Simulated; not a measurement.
The cost of calculations on CH5AlSSi

CH5AlSSi has 9 atoms, and is taken here as neutral and with spin multiplicity 1. A run at the r²SCAN-D4/def2-SVP level (93 basis functions) finished in 4.5 s, on 2 threads of an Intel Xeon at 2.5 GHz (Skylake/Cascade Lake).

Neighbour distances include: Si–S 2.02 Å, Al–S 2.43 Å, Al–Si 2.83 Å, Si–C 1.75 Å. Single points, computed with an electronic-structure code. Each one ran with 2 threads of an Intel Xeon at 2.5 GHz (Skylake/Cascade Lake).

Method     Basis                    Energy (hartree)  Wall time  Notes
r²SCAN-D4  def2-SVP (93 functions)  −970.72218        4.5 s      no search from other starts
HF         STO-3G (37 functions)    −957.93898        1.1 s

No ratio is drawn from the two times, since the runs differ in settings.

The r²SCAN-D4/def2-SVP run was launched with:
    dft run input.yaml --threads 2 --pin off --max-ram 4350MiB --events-out events.jsonl --progress --plain --runs-dir runs

Times are wall-clock times, each measured once on a shared host, where other jobs can slow it. The times of the program are those of a development build of December 2026. Unless noted, its times include a search for a lower state from other starts. Results belong to these settings; their convergence is not shown here.
